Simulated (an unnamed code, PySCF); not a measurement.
# Timings for C5H5B: r²SCAN, CCSD(T) and more

C5H5B (SMILES C#CC#CBC) has 11 atoms, and is taken here as neutral and with spin multiplicity 1. A run at the CCSD(T)/def2-SVP level (109 basis functions) took 11 s in the unnamed code, on 2 threads of an Intel Xeon at 2.7 GHz.

Neighbour distances: C–C 1.22 to 1.37 Å, B–C 1.51 to 1.56 Å, C–H 1.07 to 1.11 Å, B–H 1.21 Å. Single points, computed with the unnamed code. Hardware for each run: 2 threads of an Intel Xeon at 2.7 GHz.

| Method | Basis | Energy (hartree) | Correlation energy (hartree) | Wall time | Notes |
| --- | --- | --- | --- | --- | --- |
| MP2 | def2-TZVPP (256 functions) | −217.76498 | −0.86753 | 9.9 s | 6 frozen orbitals |
| CCSD(T) | def2-SVP (109 functions) | −217.45140 | −0.79386 | 11 s | 6 frozen orbitals |

No ratio is drawn from the two times, since the runs differ in settings.

Another geometry was used too. Neighbour distances: C–C 1.21 to 1.36 Å, B–C 1.49 to 1.58 Å, C–H 1.05 to 1.09 Å, B–H 1.17 Å. NMR calculation with field gradients and a triplet excitation, computed with PySCF 2.14.0 (with in-house routines). Settings: pcSseg-1 (127 functions); density fitting; PBE0. Result: mean C shielding 104.0 ppm, mean H shielding 29.00 ppm, HOMO–LUMO gap 4.93 eV.

Another geometry was used too. Neighbour distances: C–C 1.21 to 1.35 Å, B–C 1.49 to 1.58 Å, C–H 1.05 to 1.09 Å, B–H 1.17 Å. Single point, computed with the unnamed code. Settings: def2-SVP (109 functions); no search from other starts. r²SCAN-D4 took 1.5 s on 2 threads of an Intel Xeon at 2.7 GHz. Result: energy −217.96278 hartree.

The CCSD(T)/def2-SVP run was launched with `dft run input.yaml --threads 2 --pin off --max-ram 4350MiB --events-out events.jsonl --progress --plain --runs-dir runs`.

Each time is the wall time of a single run on a host shared with other jobs, which makes it rough. The times of the unnamed code are those of a development build of December 2026. Unless noted, its times include a search for a lower state from other starts. The results hold for the settings shown, and need not be converged.
